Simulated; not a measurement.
Re3Ni: results and run times by method

The system is a crystal of composition Re3Ni. A relaxation of cell and atoms at the r²SCAN level (8 atoms, 9×9×8 k mesh) finished in 86 s, on 4 threads of an Arm Neoverse V2. Every run below took under five minutes.

Starting cell: 8 atoms, space group P6_3/mmc, edges of 5.413, 5.413 and 4.368 Å, angles of 90°, 90° and 120°, 13.85 Å³ per atom. Relaxations of cell and atoms, computed with an electronic-structure code. Settings: a 9×9×8 k mesh; no spin polarisation.

Method  Basis        Relaxed volume (Å³/atom)  Gap (eV)  Wall time  Hardware
PBE     PAW, 420 eV  13.84                     none      3.4 min    1 thread, Arm Neoverse N1
r²SCAN  PAW, 500 eV  13.56                     none      86 s       4 threads, Arm Neoverse V2

No ratio is drawn from the two times, since the runs differ in hardware and settings.

The r²SCAN run was launched with:
    dft run input.yaml --threads 4 --pin off --max-ram 8192MiB --backend cpu --events-out ev --progress --plain --runs-dir out

Each time is the wall time of a single run on a host shared with other jobs, which makes it rough. The times of the program are those of a development build of December 2026. The results hold for the settings shown, and need not be converged.
